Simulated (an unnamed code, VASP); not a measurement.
# PBEsol and r²SCAN for ZrPdAs2

The system is a crystal of composition ZrPdAs2. A relaxation of cell and atoms at the r²SCAN+rVV10 level (4 atoms, 8×8×8 k mesh) took 85 s in the unnamed code, on 2 threads of an Arm Neoverse V2.

Starting cell: 4 atoms, space group R-3m, edges of 5.985 Å, angles of 38.3°, 18.49 Å³ per atom. Relaxation of cell and atoms, computed with the unnamed code. Further output: fields on a grid. Settings: plane waves to 500 eV with PAW; an 8×8×8 k mesh; no spin polarisation. r²SCAN+rVV10 took 85 s on 2 threads of an Arm Neoverse V2. Result: relaxed volume 18.95 Å³/atom, no gap.

The cell is the same as at the start above. Single point with forces, stress and fields on a grid, run with VASP 6.6.1. Settings: plane waves to 500 eV with PAW (As, Pd, Zr_sv); a 6×6×6 k mesh; no spin polarisation; PBEsol. Result: no gap, pressure 0.3 GPa, largest force 0.010 eV/Å.

The r²SCAN+rVV10 run was launched with `dft run input.yaml --threads 2 --pin off --max-ram 2211MiB --backend cpu --events-out ev --progress --plain --runs-dir out`.

Times are wall-clock times, each measured once on a shared host, where other jobs can slow it. The unnamed code was a development build of December 2026, and later builds may differ in speed. Results belong to these settings; their convergence is not shown here.
